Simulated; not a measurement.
# How long does B2PLYP take for WS?

WS has 2 atoms, and is taken here as neutral and with spin multiplicity 3, which need not be its ground state. A run at the B2PLYP/def2-QZVPP level (151 basis functions) took 11 s, on one NVIDIA H100 GPU and 2 threads of an AMD EPYC 7R13 (Zen 3). Every run below took under five minutes.

Neighbour distances: W–S 2.05 Å. Single points, computed with an electronic-structure code. Settings: core potential.

| Method | Basis | Energy (hartree) | Correlation energy (hartree) | Wall time | Hardware | Notes |
| --- | --- | --- | --- | --- | --- | --- |
| PBE | def2-SVP (50 functions) | −464.94150 | – | 16 s | 1 thread, Arm Neoverse V1 | unrestricted |
| r²SCAN | def2-SVP (50 functions) | −465.07194 | – | 41 s | 1 thread, Arm Neoverse V1 | unrestricted |
| HF | def2-SVP (50 functions) | −463.73780 | – | 3.4 s | 1 thread, Arm Neoverse V1 | unrestricted |
| B3LYP | def2-SVP (50 functions) | −465.11110 | – | 3.4 s | 1 thread, Arm Neoverse V1 | unrestricted |
| PBE0 | def2-SVP (50 functions) | −464.91536 | – | 4.3 s | 1 thread, Arm Neoverse V1 | unrestricted |
| ωB97M-V | def2-SVP (50 functions) | −464.95366 | – | 21 s | 1 thread, Arm Neoverse V1 | unrestricted |
| B2PLYP | def2-SVP (50 functions) | −464.72900 | – | 8.5 s | 1 thread, Arm Neoverse V1 | 9 frozen orbitals; unrestricted |
| B2PLYP | def2-QZVPP (151 functions) | −464.92027 | – | 11 s | 1 × NVIDIA H100 + 2 threads, AMD EPYC 7R13 (Zen 3) | 9 frozen orbitals; unrestricted |
| RPA@PBE | def2-SVP (50 functions) | −464.13473 | −0.43962 | 17 s | 1 thread, Arm Neoverse V1 | 9 frozen orbitals; unrestricted |
| CCSD(T) | def2-SVP (50 functions) | −464.02015 | −0.28235 | 17 s | 1 thread, Arm Neoverse V1 | 9 frozen orbitals; unrestricted |
| CCSDT(Q) | def2-SVP (50 functions) | −464.02138 | −0.30586 | 77 s | 1 thread, Arm Neoverse V1 | 9 frozen orbitals; restricted open-shell |

No ratio to PBE/def2-SVP is drawn for the higher levels, because of different hardware or settings or searches for a lower state. ⟨S²⟩ of the unrestricted determinant reaches 2.87, against 2.00 for a pure spin state. The T1 diagnostic reaches 0.095, so coupled cluster is less dependable here than usual.

The B2PLYP/def2-QZVPP run was launched with `dft run in.yaml --threads 2 --pin off --events-out ev --progress --plain --max-ram 16896MiB --backend cuda --devices 0, --max-vram 18GiB`.

Times are wall-clock times, each measured once on a host shared with other jobs, which makes it rough. Other jobs may have used the GPU too. The program was a development build of December 2026, and later builds may differ in speed. Unless noted, its times include a search for a lower state from other starts. The results hold for the settings shown, and need not be converged.
